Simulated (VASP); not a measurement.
# The cost of calculations on TiSO5

The system is a periodic cell of composition TiSO5. A run at the r²SCAN level (28 atoms, 4×4×3 k mesh) took 9.0 min in VASP, on one NVIDIA H100 GPU and 4 MPI ranks on an AMD EPYC 7R13 (Zen 3).

Cell: 28 atoms, space group C2/c, edges of 7.342, 7.342 and 9.463 Å, angles of 90.1°, 90.1° and 139.1°, 11.93 Å³ per atom. Single points with forces, stress and field gradients, computed with VASP 6.6.1. Settings: a 4×4×3 k mesh; no spin polarisation.

| Method | Basis | Gap (eV) | Pressure (GPa) | Largest force (eV/Å) | Wall time | Hardware |
| --- | --- | --- | --- | --- | --- | --- |
| PBE | PAW (O, S, Ti_sv), 520 eV | 2.72 | 5.7 | 0.652 | 3.5 min | 1 × NVIDIA H100 + 1 MPI rank, AMD EPYC 7R13 (Zen 3) |
| r²SCAN | PAW (O, S, Ti_sv), 580 eV | 3.11 | 0.0 | 0.109 | 9.0 min | 1 × NVIDIA H100 + 4 MPI ranks, AMD EPYC 7R13 (Zen 3) |

No ratio is drawn from the two times, since the runs differ in hardware and settings. The time of r²SCAN includes a first step with PBE, which took 4.2 min. A busy host probably lengthened the run of r²SCAN.

Each step of the r²SCAN run was launched with `mpirun -np 4 vasp_std > vasp.out`.

Each time is the wall time of a single run on a shared host, where other jobs can slow it. Other jobs may have used the GPU too. Gaps are read on the k mesh, which can miss the band edges. Results belong to these settings; their convergence is not shown here.
